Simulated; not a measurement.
# The cost of calculations on C2H7ClOSi

C2H7ClOSi (SMILES CC(Cl)O[SiH3]) has 12 atoms, and is taken here as neutral and with spin multiplicity 1. A run at the CCSD(T)/def2-TZVPP level (275 basis functions) took 3.7 min, on 4 threads of an Arm Neoverse V1. Every run below took under five minutes.

Neighbour distances include: C–Cl 1.82 Å, Si–O 1.66 Å, C–O 1.38 Å, C–C 1.50 Å. Single points, run with an electronic-structure code. Hardware for each run: 4 threads of an Arm Neoverse V1.

| Method | Basis | Energy (hartree) | Correlation energy (hartree) | HOMO–LUMO gap (eV) | Dipole (D) | Wall time | Notes |
| --- | --- | --- | --- | --- | --- | --- | --- |
| BLYP-D4 | def2-TZVPP (275 functions) | −905.41290 | – | 6.20 | – | 2.4 s |  |
| revPBE-D4 | def2-TZVPP (275 functions) | −905.29081 | – | 6.24 | – | 2.4 s |  |
| B97M-V | def2-TZVPP (275 functions) | −905.24667 | – | 6.85 | – | 11 s |  |
| r²SCAN-D4 | def2-TZVPP (275 functions) | −905.31972 | – | 6.89 | 1.61 | 5.5 s | also forces |
| BHLYP-D4 | def2-TZVPP (275 functions) | −905.38643 | – | 10.76 | – | 3.9 s |  |
| HSE06-D4 | def2-TZVPP (275 functions) | −904.99120 | – | 7.75 | – | 4.0 s |  |
| PBE0-D4 | def2-TZVPP (275 functions) | −905.01461 | – | 8.54 | – | 3.6 s |  |
| PBE-QIDH | def2-TZVPP (275 functions) | −904.82053 | – | – | – | 6.5 s | 13 frozen orbitals |
| MP2 | def2-QZVPP (521 functions) | −904.23139 | −0.96994 | – | – | 31 s | 13 frozen orbitals |
| RPA@PBE | def2-TZVPP (275 functions) | −904.67461 | −1.50720 | – | – | 6.0 s | 13 frozen orbitals |
| CCSD(T) | def2-TZVPP (275 functions) | −904.22408 | −0.99215 | – | – | 3.7 min | 13 frozen orbitals |

On like hardware and at like settings, PBE-QIDH/def2-TZVPP took about 2.7 times as long as BLYP-D4/def2-TZVPP, RPA@PBE/def2-TZVPP about 2.5 times and CCSD(T)/def2-TZVPP about 92 times. No ratio to BLYP-D4/def2-TZVPP is drawn for r²SCAN-D4/def2-TZVPP or MP2/def2-QZVPP, since the runs differ in settings.

The CCSD(T)/def2-TZVPP run was launched with `dft run in.yaml --threads 4 --pin off --events-out ev --progress --plain --max-ram 10444MiB`.

Each time is the wall time of a single run on a host shared with other jobs, which makes it rough. The program was a development build of December 2026, and later builds may differ in speed. Unless noted, its times include a search for a lower state from other starts. The results hold for the settings shown, and need not be converged.
